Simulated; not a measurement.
# TiAl5 at 8 levels of theory: results, times and hardware

TiAl5 has 6 atoms, and is taken here with a charge of −1 and with spin multiplicity 1. A run at the RPA@PBE/def2-TZVPD level (263 basis functions) took 82 s, on 4 threads of an Arm Neoverse V1, building on an earlier run.

Neighbour distances: Ti–Al 2.57 to 2.61 Å, Al–Al 2.57 to 2.73 Å. Single points, computed with an electronic-structure code. Settings: no search from other starts. Each one ran with 4 threads of an Arm Neoverse V1.

| Method | Basis | Energy (hartree) | Correlation energy (hartree) | HOMO–LUMO gap (eV) | Wall time | Notes |
| --- | --- | --- | --- | --- | --- | --- |
| PBE-D4 | def2-TZVPD (263 functions) | −2060.80474 | – | 0.25 | 6.5 s | started from an earlier run; also forces |
| B97M-V | def2-TZVPD (263 functions) | −2061.14256 | – | 0.45 | 25 s | started from an earlier run |
| r²SCAN-D4 | def2-TZVPD (263 functions) | −2061.48743 | – | 0.42 | 13 s | started from an earlier run |
| HF | STO-3G (63 functions) | −2034.12012 | – | 6.04 | 0.55 s |  |
| LC-ωPBE | def2-TZVPD (263 functions) | −2060.90667 | – | 5.15 | 25 s | started from an earlier run |
| PBE0-D4 | def2-TZVPD (263 functions) | −2060.87625 | – | 1.70 | 12 s | started from an earlier run |
| ωB97M-V | def2-TZVPD (263 functions) | −2061.44938 | – | 4.82 | 2.2 min | started from an earlier run |
| RPA@PBE | def2-TZVPD (263 functions) | −2059.09047 | −1.37537 | – | 82 s | 30 frozen orbitals; started from an earlier run |

No ratio to PBE-D4/def2-TZVPD is drawn for the higher levels, since the runs differ in settings. The highest filled level lies above zero in at least one run, where the extra charge is then held only by the finite basis.

The RPA@PBE/def2-TZVPD run was launched with `dft run in.yaml --threads 4 --pin off --events-out ev --progress --plain --max-ram 4787MiB`.

Each time is the wall time of a single run on a shared host, where other jobs can slow it. The times of the program are those of a development build of December 2026. Results belong to these settings; their convergence is not shown here.
